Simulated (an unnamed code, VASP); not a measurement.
# VSnTe3: PBE and r²SCAN

The system is a crystal of composition VSnTe3. A run at the r²SCAN level (10 atoms, 6×6×6 k mesh) took 4.2 min in the unnamed code, on 1 thread of an Intel Xeon 6975P-C (Granite Rapids).

Starting cell: 10 atoms, space group P-31m, edges of 7.000, 7.000 and 6.650 Å, angles of 90°, 90° and 120°, 28.22 Å³ per atom. Relaxation of cell and atoms, computed with VASP 6.6.1. Further output: populations. Settings: plane waves to 500 eV with PAW (Sn_d, Te, V_sv); a 3×3×3 k mesh; spin-polarised; PBE. Result: relaxed volume 29.85 Å³/atom, no gap, net moment 3.05 μB.

Another cell: 10 atoms, space group P-31m, edges of 7.442, 7.442 and 6.186 Å, angles of 90°, 90° and 120°, 29.67 Å³ per atom. Single point with forces, stress and populations, computed with the unnamed code. Settings: plane waves to 500 eV with PAW; a 6×6×6 k mesh; spin-polarised. r²SCAN took 4.2 min on 1 thread of an Intel Xeon 6975P-C (Granite Rapids). Result: no gap, pressure −0.3 GPa, largest force 0.261 eV/Å, net moment 3.69 μB.

The r²SCAN run was launched with `dft run input.yaml --threads 1 --pin off --max-ram 2560MiB --backend cpu --events-out ev --progress --plain --runs-dir out`.

Each time is the wall time of a single run on a host shared with other jobs, which makes it rough. The unnamed code was a development build of December 2026, and later builds may differ in speed. With spin, its times can include a search for a lower state. Some runs may not have reached the lowest state. The results hold for the settings shown, and need not be converged.
